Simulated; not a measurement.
The cost of calculations on Si2H5O2

Si2H5O2 has 9 atoms, and is taken here with a charge of +1 and with spin multiplicity 1. A run at the B3LYP/6-31G* level (78 basis functions) finished in 7.2 s, on 1 thread of an Arm Neoverse V1. Every run below took under ten seconds.

Neighbour distances: Si–Si 2.36 Å, Si–O 1.65 to 1.66 Å, Si–H 1.49 Å, O–H 0.96 Å. Single points, computed with an electronic-structure code. Hardware for each run: 1 thread of an Arm Neoverse V1.

Method  Basis                  Energy (hartree)  HOMO–LUMO gap (eV)  Wall time
HF      3-21G (54 functions)   −726.35640        11.30               0.66 s
B3LYP   6-31G* (78 functions)  −732.19698        4.90                7.2 s

No cost ratio is given, since the runs differ in settings.

The B3LYP/6-31G* run was launched with:
    dft run run.yaml --threads 1 --pin off --max-ram 2610MiB --events-out events.jsonl --progress --plain --runs-dir runs

Times are wall-clock times, each measured once on a shared host, where other jobs can slow it. The times of the program are those of a development build of December 2026. Unless noted, its times include a search for a lower state from other starts. Results belong to these settings; their convergence is not shown here.
